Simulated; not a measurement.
C2H6ClGaO at 8 levels of theory: results, times and hardware

C2H6ClGaO (SMILES [CH3][Ga]([OH])[CH2]Cl) has 11 atoms, and is taken here as neutral and with spin multiplicity 1. A run at the CCSD(T)/def2-TZVPP level (267 basis functions) needed 5.8 min, on 4 threads of an Arm Neoverse V1.

Neighbour distances include: Ga–O 1.79 Å, Ga–C 1.95 to 1.99 Å, C–Cl 1.80 Å, O–H 0.96 Å. Single points, run with an electronic-structure code. Each run used 4 threads of an Arm Neoverse V1.

Method     Basis                       Energy (hartree)  Correlation energy (hartree)  HOMO–LUMO gap (eV)  Dipole (D)  Wall time  Notes
PBE-D4     def2-TZVPP (267 functions)  −2539.55547       –                             4.69                1.87        3.3 s      also forces
r²SCAN-D4  def2-TZVPP (267 functions)  −2540.09471       –                             5.23                1.99        7.0 s      also forces
PBE0-D4    def2-TZVPP (267 functions)  −2539.64288       –                             6.83                –           4.7 s
ωB97M-V    def2-TZVPP (267 functions)  −2540.02294       –                             10.76               2.03        17 s       also forces
ωB97X-V    def2-TZVPP (267 functions)  −2539.92625       –                             11.15               –           12 s
B2PLYP     def2-TZVPP (267 functions)  −2539.60146       –                             –                   –           8.0 s      17 frozen orbitals
MP2        def2-QZVPP (510 functions)  −2538.33744       −1.32501                      –                   –           33 s       17 frozen orbitals
CCSD(T)    def2-TZVPP (267 functions)  −2538.04430       −1.09234                      –                   –           5.8 min    17 frozen orbitals

On like hardware and at like settings, r²SCAN-D4/def2-TZVPP took about 2.1 times as long as PBE-D4/def2-TZVPP, and ωB97M-V/def2-TZVPP about 5.0 times. No ratio to PBE-D4/def2-TZVPP is drawn for the other higher levels, since the runs differ in settings.

The CCSD(T)/def2-TZVPP run was launched with:
    dft run in.yaml --threads 4 --pin off --events-out ev --progress --plain --max-ram 10444MiB

Times are wall-clock times, each measured once on a host shared with other jobs, which makes it rough. The program was a development build of December 2026, and later builds may differ in speed. Unless noted, its times include a search for a lower state from other starts. The results hold for the settings shown, and need not be converged.
